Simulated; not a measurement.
# How long does PBE0 take for Mg8S8?

Mg8S8 has 16 atoms, and is taken here as neutral and with spin multiplicity 3, which need not be its ground state. A run at the PBE0-D4/def2-SVP level (288 basis functions) finished in 4.9 min, on 4 threads of an Arm Neoverse V1. Every run below took under ten minutes.

Neighbour distances: Mg–S 2.41 to 2.59 Å, Mg–Mg 2.93 to 3.38 Å. Single points, computed with an electronic-structure code. Settings: def2-SVP (288 functions); unrestricted; no search from other starts. Each one ran with 4 threads of an Arm Neoverse V1.

| Method | Energy (hartree) | Wall time | Notes |
| --- | --- | --- | --- |
| PBE-D4 | −4783.24708 | 63 s | started from an earlier run |
| PBE0-D4 | −4783.65178 | 4.9 min |  |

No cost ratio is given, since the runs differ in settings.

The PBE0-D4 run was launched with `dft run in.yaml --threads 4 --pin off --events-out ev --progress --plain --max-ram 6963MiB`.

Times are wall-clock times, each measured once on a host shared with other jobs, which makes it rough. The program was a development build of December 2026, and later builds may differ in speed. The results hold for the settings shown, and need not be converged.
